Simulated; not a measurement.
# Timings for GaSiH5O3: PBE, CCSD(T) and more

GaSiH5O3 (SMILES [OH][Ga]([OH])[O][SiH3]) has 10 atoms, and is taken here as neutral and with spin multiplicity 1. A run at the CCSD(T)/def2-TZVPP level (253 basis functions) needed 5.1 min, on 4 threads of an Arm Neoverse V1.

Neighbour distances: Ga–O 1.76 to 1.78 Å, Si–O 1.63 Å, Si–H 1.49 Å, O–H 0.96 Å. Single points, computed with an electronic-structure code. Hardware for each run: 4 threads of an Arm Neoverse V1.

| Method | Basis | Energy (hartree) | Correlation energy (hartree) | HOMO–LUMO gap (eV) | Dipole (D) | Wall time | Notes |
| --- | --- | --- | --- | --- | --- | --- | --- |
| BLYP-D4 | def2-TZVPP (253 functions) | −2443.31564 | – | 5.09 | – | 2.7 s |  |
| revPBE-D4 | def2-TZVPP (253 functions) | −2443.00595 | – | 5.25 | – | 2.7 s |  |
| B97M-V | def2-TZVPP (253 functions) | −2442.75542 | – | 5.71 | – | 11 s |  |
| r²SCAN-D4 | def2-TZVPP (253 functions) | −2443.12805 | – | 5.89 | 1.49 | 7.0 s | also forces |
| HSE06-D4 | def2-TZVPP (253 functions) | −2442.63876 | – | 6.83 | – | 4.7 s |  |
| LC-ωPBE | def2-TZVPP (253 functions) | −2442.80127 | – | 12.69 | – | 3.3 s |  |
| PBE0-D4 | def2-TZVPP (253 functions) | −2442.65617 | – | 7.61 | – | 4.1 s |  |
| PBE-QIDH | def2-TZVPP (253 functions) | −2442.20854 | – | – | – | 7.5 s | 17 frozen orbitals |
| MP2 | def2-QZVPP (480 functions) | −2441.38827 | −1.38510 | – | – | 38 s | 17 frozen orbitals |
| RPA@PBE | def2-TZVPP (253 functions) | −2441.52165 | −1.66887 | – | – | 8.0 s | 17 frozen orbitals |
| CCSD(T) | def2-TZVPP (253 functions) | −2441.06572 | −1.12420 | – | – | 5.1 min | 17 frozen orbitals |

At the same numerical settings on the same kind of machine, PBE-QIDH/def2-TZVPP took about 2.8 times as long as BLYP-D4/def2-TZVPP, RPA@PBE/def2-TZVPP about 3.0 times and CCSD(T)/def2-TZVPP about 110 times. No ratio to BLYP-D4/def2-TZVPP is drawn for r²SCAN-D4/def2-TZVPP or MP2/def2-QZVPP, since the runs differ in settings.

Another geometry was used too. Neighbour distances: Ga–O 1.77 Å, Si–O 1.64 Å, Si–H 1.49 Å, O–H 0.96 Å. Single points, run with an electronic-structure code.

| Method | Basis | Energy (hartree) | Correlation energy (hartree) | HOMO–LUMO gap (eV) | Dipole (D) | Wall time | Hardware | Notes |
| --- | --- | --- | --- | --- | --- | --- | --- | --- |
| PBE-D4 | def2-TZVPP (253 functions) | −2442.58992 | – | 5.11 | 1.22 | 3.5 s | 2 threads, AMD EPYC 7R13 (Zen 3) | also forces |
| MP2 | def2-QZVPP (480 functions) | −2441.38928 | −1.38414 | – | – | 7.5 s | 1 × NVIDIA H100 + 2 threads, AMD EPYC 7R13 (Zen 3) | 17 frozen orbitals |
| CCSD(T) | def2-TZVPP (253 functions) | −2441.06672 | −1.12319 | – | – | 6.5 s | 1 × NVIDIA H100 + 2 threads, AMD EPYC 7R13 (Zen 3) | 17 frozen orbitals |

No ratio to PBE-D4/def2-TZVPP is drawn for MP2/def2-QZVPP or CCSD(T)/def2-TZVPP, since the runs differ in hardware and settings.

Neighbour distances at the start: Ga–O 1.74 Å, Si–O 1.64 Å, Si–H 1.46 Å, O–H 0.96 Å. Geometry optimisation, run with an electronic-structure code. Settings: def2-TZVP (208 functions). PBE0-D4 took 24 s on one NVIDIA H100 GPU and 2 threads of an AMD EPYC 7R13 (Zen 3). Result: energy −2442.65338 hartree, dipole 1.21 D.

The CCSD(T)/def2-TZVPP (CPU) run was launched with `dft run in.yaml --threads 4 --pin off --events-out ev --progress --plain --max-ram 10444MiB`.

Each time is the wall time of a single run on a shared host, where other jobs can slow it. Other jobs may have used the GPU too. The program was a development build of December 2026, and later builds may differ in speed. Unless noted, its times include a search for a lower state from other starts. The results hold for the settings shown, and need not be converged.
